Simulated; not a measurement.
# The cost of calculations on CH5NO

CH5NO has 8 atoms, and is taken here with a charge of +1 and with spin multiplicity 2. A run at the r²SCAN-D4/def2-SVP level (67 basis functions) took 2.4 s, on 1 thread of an Arm Neoverse V1.

Neighbour distances: C–N 1.23 Å, O–H 0.97 Å, N–H 1.01 Å, C–H 1.09 to 1.10 Å. No bond of normal length joins CH3N and H2O, which come within 2.12 Å. Single points, run with an electronic-structure code. Settings: unrestricted. Hardware for each run: 1 thread of an Arm Neoverse V1.

| Method | Basis | Energy (hartree) | Wall time | Notes |
| --- | --- | --- | --- | --- |
| r²SCAN-D4 | def2-SVP (67 functions) | −170.49621 | 2.4 s | no search from other starts |
| HF | STO-3G (20 functions) | −167.55240 | 0.14 s |  |

No ratio is drawn from the two times, since the runs differ in settings. ⟨S²⟩ of the unrestricted determinant reaches 0.94, against 0.75 for a pure spin state.

The r²SCAN-D4/def2-SVP run was launched with `dft run input.yaml --threads 1 --pin off --max-ram 2610MiB --events-out events.jsonl --progress --plain --runs-dir runs`.

Times are wall-clock times, each measured once on a shared host, where other jobs can slow it. The program was a development build of December 2026, and later builds may differ in speed. Unless noted, its times include a search for a lower state from other starts. The results hold for the settings shown, and need not be converged.
